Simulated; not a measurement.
# The cost of calculations on Si2H6OClF3

Si2H6OClF3 has 13 atoms, and is taken here as neutral and with spin multiplicity 1. A run at the PBE0-D4/def2-TZVPP level (334 basis functions) needed 13 s, on one NVIDIA H100 GPU and 5 threads of an AMD EPYC 7R13 (Zen 3). Every run below took under a minute.

Neighbour distances include: Si–Cl 2.57 Å, Si–F 1.58 to 1.62 Å, Si–O 1.72 Å, Cl–H 1.56 Å. No bond of normal length joins Si2H6OClF2 and F, which come within 1.12 Å. The geometry comes from a search for a transition state. Single points, computed with an electronic-structure code. Settings: def2-TZVPP (334 functions). Hardware for each run: one NVIDIA H100 GPU and 5 threads of an AMD EPYC 7R13 (Zen 3).

| Method | Energy (hartree) | HOMO–LUMO gap (eV) | Wall time |
| --- | --- | --- | --- |
| LDA | −1411.70602 | – | 27 s |
| PBE-D4 | −1417.11965 | – | 16 s |
| B97M-V | −1417.56406 | – | 16 s |
| r²SCAN-D4 | −1417.73707 | – | 11 s |
| PBE0-D4 | −1417.21264 | 7.88 | 13 s |

No ratio to PBE-D4 is drawn for B97M-V, r²SCAN-D4 or PBE0-D4, because of a GPU on a shared host. A busy host probably lengthened the runs of LDA, PBE-D4 and r²SCAN-D4.

The PBE0-D4 run was launched with `dft run in.yaml --threads 5 --pin off --events-out ev --progress --plain --max-ram 66560MiB --backend cuda --devices 0, --max-vram 37GiB`.

Each time is the wall time of a single run on a shared host, where other jobs can slow it. Other jobs may have used the GPU too. The times of the program are those of a development build of December 2026. Unless noted, its times include a search for a lower state from other starts. Results belong to these settings; their convergence is not shown here.
